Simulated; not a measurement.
What PBE and CCSD(T) cost for BNH6OF2

BNH6OF2 has 11 atoms, and is taken here as neutral and with spin multiplicity 1. A run at the CCSD(T)/def2-TZVPP level (239 basis functions) took 98 s, on 4 threads of a virtual AMD Turin. Every run below took under five minutes.

Neighbour distances include: B–F 1.36 Å, B–N 1.52 Å, O–H 0.96 to 1.08 Å, N–H 1.01 Å. No bond of normal length joins BNH3F2, H2O and H, which come within 0.96 Å. The geometry comes from a search for a transition state. Single points, run with an electronic-structure code. Hardware for each run: 4 threads of a virtual AMD Turin.

Method     Basis                       Energy (hartree)  Correlation energy (hartree)  HOMO–LUMO gap (eV)  Wall time  Notes
LDA        def2-TZVPP (239 functions)  −355.83218        –                             –                   1.1 s
PBE-D4     def2-TZVPP (239 functions)  −358.01330        –                             –                   1.4 s
B97M-V     def2-TZVPP (239 functions)  −358.28515        –                             –                   4.3 s
r²SCAN-D4  def2-TZVPP (239 functions)  −358.22371        –                             –                   2.2 s
HF         STO-3G (31 functions)       −351.52008        –                             –                   0.15 s
B3LYP-D4   def2-TZVPP (239 functions)  −358.40551        –                             –                   1.9 s
PBE0-D4    def2-TZVPP (239 functions)  −358.01813        –                             9.17                1.9 s
ωB97M-V    def2-TZVPP (239 functions)  −358.26457        –                             –                   4.3 s
PBE-QIDH   def2-TZVPP (239 functions)  −357.97091        –                             –                   3.7 s      5 frozen orbitals
MP2        def2-QZVPP (465 functions)  −357.83900        −1.22680                      –                   11 s       5 frozen orbitals
RPA@PBE    def2-TZVPP (239 functions)  −358.27716        −1.74362                      –                   3.7 s      5 frozen orbitals
CCSD(T)    def2-TZVPP (239 functions)  −357.78475        −1.18873                      –                   98 s       5 frozen orbitals

At the same numerical settings on the same kind of machine, PBE-QIDH/def2-TZVPP took about 2.7 times as long as PBE-D4/def2-TZVPP, RPA@PBE/def2-TZVPP about 2.7 times and CCSD(T)/def2-TZVPP about 72 times. No ratio to PBE-D4/def2-TZVPP is drawn for MP2/def2-QZVPP, since the runs differ in settings.

The CCSD(T)/def2-TZVPP run was launched with:
    dft run in.yaml --threads 4 --pin off --events-out ev --progress --plain --max-ram 9574MiB

Times are wall-clock times, each measured once on a shared host, where other jobs can slow it. The times of the program are those of a development build of December 2026. Unless noted, its times include a search for a lower state from other starts. Results belong to these settings; their convergence is not shown here.
